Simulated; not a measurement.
How long does PBE0 take for C15H19N?

C15H19N (SMILES [C-]#[N+]C12CC3C4CC5CC3C(C1)C(C5)C4C2) has 35 atoms, and is taken here as neutral and with spin multiplicity 3, which need not be its ground state. A run at the PBE0-D4/def2-TZVP level (610 basis functions) took 34 s, on one NVIDIA H100 GPU and 2 threads of an AMD EPYC 7R13 (Zen 3).

Neighbour distances: C–N 1.19 to 1.43 Å, C–C 1.53 to 1.55 Å, C–H 1.11 Å. Single points, computed with an electronic-structure code. Settings: def2-TZVP (610 functions); unrestricted; no search from other starts; density fitting. Each run used one NVIDIA H100 GPU and 2 threads of an AMD EPYC 7R13 (Zen 3).

Method   Energy (hartree)  Wall time  Notes
PBE-D4   −636.99680        37 s       started from an earlier run
PBE0-D4  −637.08582        34 s

No ratio is drawn from the two times, since the runs differ in settings.

The PBE0-D4 run was launched with:
    dft run in.yaml --threads 2 --pin off --events-out ev --progress --plain --max-ram 32768MiB --backend cuda --devices 0, --max-vram 18GiB

Times are wall-clock times, each measured once on a host shared with other jobs, which makes it rough. Other jobs may have used the GPU too. The program was a development build of December 2026, and later builds may differ in speed. The results hold for the settings shown, and need not be converged.
